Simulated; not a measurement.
# How long does HSE06 take for W17HSe36?

The system is a supercell of composition W17HSe36 with a charge of −2 per cell. A run at the HSE06 level (54 atoms, 1×1×1 shifted k mesh) finished in 3.9 min, on one NVIDIA H100 GPU and 2 threads of an AMD EPYC 7R13 (Zen 3), building on an earlier run. Every run below took under five minutes.

Cell: 54 atoms, edges of 9.750, 9.750 and 12.826 Å, angles of 90°, 90° and 120°, 19.55 Å³ per atom. Single points with forces, run with an electronic-structure code. Settings: a 1×1×1 shifted k mesh; spin-polarised; total moment held. Each one ran with one NVIDIA H100 GPU and 2 threads of an AMD EPYC 7R13 (Zen 3).
- PBE (plane waves to 550 eV with PAW (an earlier set)): 4.6 s; gap 0.15 eV, largest force 0.025 eV/Å, net moment 1.00 μB
- r²SCAN (plane waves to 500 eV with PAW (an earlier set)): 19 s; gap 0.23 eV, largest force 0.432 eV/Å, net moment 1.00 μB
- HSE06 (plane waves to 420 eV with PAW (an earlier set); started from an earlier run; also populations, field gradients and analysis of states): 3.9 min; largest force 0.692 eV/Å

No ratio to PBE is drawn for r²SCAN or HSE06, since the runs differ in settings. At one k point in this cell, the results of HSE06 may be off.

Times are wall-clock times, each measured once on a shared host, where other jobs can slow it. Other jobs may have used the GPU too. The program was a development build of December 2026, and later builds may differ in speed. With spin, its times can include a search for a lower state. Gaps lie between the cell's highest filled and lowest empty level on the k mesh. The 1×1×1 mesh is coarse, and a denser one would cost more. The results hold for the settings shown, and need not be converged.
